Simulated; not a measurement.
The cost of calculations on Si16N15O9

The system is a supercell of composition Si16N15O9 with a charge of +1 per cell. A run at the HSE06 level (40 atoms, 1×1×1 shifted k mesh) took 16 s, on 8 threads of an Intel Xeon Platinum 8488C (Sapphire Rapids), building on an earlier run. Every run below took under a minute.

Cell: 40 atoms, edges of 7.355, 10.161 and 10.489 Å, angles of 41.7°, 66.8° and 71.5°, 11.97 Å³ per atom. Single points with forces, computed with an electronic-structure code. Settings: a 1×1×1 shifted k mesh; no spin polarisation. Each run used 8 threads of an Intel Xeon Platinum 8488C (Sapphire Rapids).

Method  Basis                         Gap (eV)  Largest force (eV/Å)  Wall time  Notes
LDA     PAW (an earlier set), 420 eV  4.84      0.230                 2.0 s
PBEsol  PAW (an earlier set), 550 eV  4.90      0.034                 2.9 s
HSE06   PAW (an earlier set), 420 eV  6.56      0.256                 16 s       started from an earlier run; also populations and analysis of states

No ratio to LDA is drawn for HSE06, since the runs differ in settings. The gap is 1.72 eV wider with HSE06 than with LDA.

The HSE06 run was launched with:
    dft run input.yaml --threads 8 --pin off --max-ram 18841MiB --backend cpu --events-out ev --progress --plain --runs-dir out

Times are wall-clock times, each measured once on a host shared with other jobs, which makes it rough. The times of the program are those of a development build of December 2026. Gaps lie between the cell's highest filled and lowest empty level on the k mesh. The 1×1×1 mesh is coarse, and a denser one would cost more. Results belong to these settings; their convergence is not shown here.
